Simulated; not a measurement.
# How long does HSE06 take for Y30ZnO48?

The system is a supercell of composition Y30ZnO48. A run at the HSE06 level (79 atoms, 1×1×1 shifted k mesh) finished in 4.8 min, on one NVIDIA H100 GPU and 4 threads of an AMD EPYC 7R13 (Zen 3). Every run below took under five minutes.

Cell: 79 atoms, edges of 10.544 Å, angles of 90°, 14.84 Å³ per atom. Single point with forces, populations and analysis of states, computed with an electronic-structure code. Settings: plane waves to 420 eV with PAW; a 1×1×1 shifted k mesh; spin-polarised; symmetry off. HSE06 took 4.8 min on one NVIDIA H100 GPU and 4 threads of an AMD EPYC 7R13 (Zen 3). Result: gap 0.23 eV, largest force 0.787 eV/Å, net moment 4.00 μB.

At one k point in this cell, the results of HSE06 may be off. The forces show that the atoms are well away from equilibrium.

Starting cell: 79 atoms, edges of 10.544 Å, angles of 90°, 14.84 Å³ per atom. Its atoms' positions may differ from those above. Relaxation of the atoms, computed with an electronic-structure code. Further output: populations. Settings: plane waves to 420 eV with PAW; a 1×1×1 shifted k mesh; spin-polarised; symmetry off. PBEsol took 27 s on one NVIDIA H100 GPU and 4 threads of an AMD EPYC 7R13 (Zen 3). Result: gap 0.03 eV, net moment 4.00 μB.

The HSE06 run was launched with `dft run in.yaml --threads 4 --pin off --max-ram 42750MiB --runs-dir r --events-out ev --progress --plain --backend cuda --devices 0, --max-vram 37GiB`.

Times are wall-clock times, each measured once on a shared host, where other jobs can slow it. Other jobs may have used the GPU too. The program was a development build of December 2026, and later builds may differ in speed. With spin, its times can include a search for a lower state. Gaps lie between the cell's highest filled and lowest empty level on the k mesh. The results hold for the settings shown, and need not be converged.
